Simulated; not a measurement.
How long does PBE0 take for C3H15BSi3?

C3H15BSi3 has 22 atoms, and is taken here with a charge of −1 and with spin multiplicity 2. A run at the PBE0-D4/def2-TZVPD level (412 basis functions) took 11 s, on one NVIDIA H100 GPU and 2 threads of an AMD EPYC 7R13 (Zen 3). Every run below took under a minute.

Neighbour distances: Si–C 1.90 Å, B–C 1.57 to 1.58 Å, Si–H 1.50 to 1.51 Å, C–H 1.11 Å. Single points, computed with an electronic-structure code. Settings: def2-TZVPD (412 functions); unrestricted; no search from other starts. Each one ran with one NVIDIA H100 GPU and 2 threads of an AMD EPYC 7R13 (Zen 3).

Method     Energy (hartree)  Wall time  Notes
PBE-D4     −1016.09813       9.5 s      started from an earlier run
revPBE-D4  −1016.59287       12 s       started from an earlier run
PBE0-D4    −1016.21581       11 s

No ratio to PBE-D4 is drawn for PBE0-D4, since the runs differ in settings. The highest filled level lies above zero in at least one run, where the extra charge is then held only by the finite basis.

The PBE0-D4 run was launched with:
    dft run in.yaml --threads 2 --pin off --events-out ev --progress --plain --max-ram 32768MiB --backend cuda --devices 0, --max-vram 18GiB

Each time is the wall time of a single run on a shared host, where other jobs can slow it. Other jobs may have used the GPU too. The program was a development build of December 2026, and later builds may differ in speed. The results hold for the settings shown, and need not be converged.
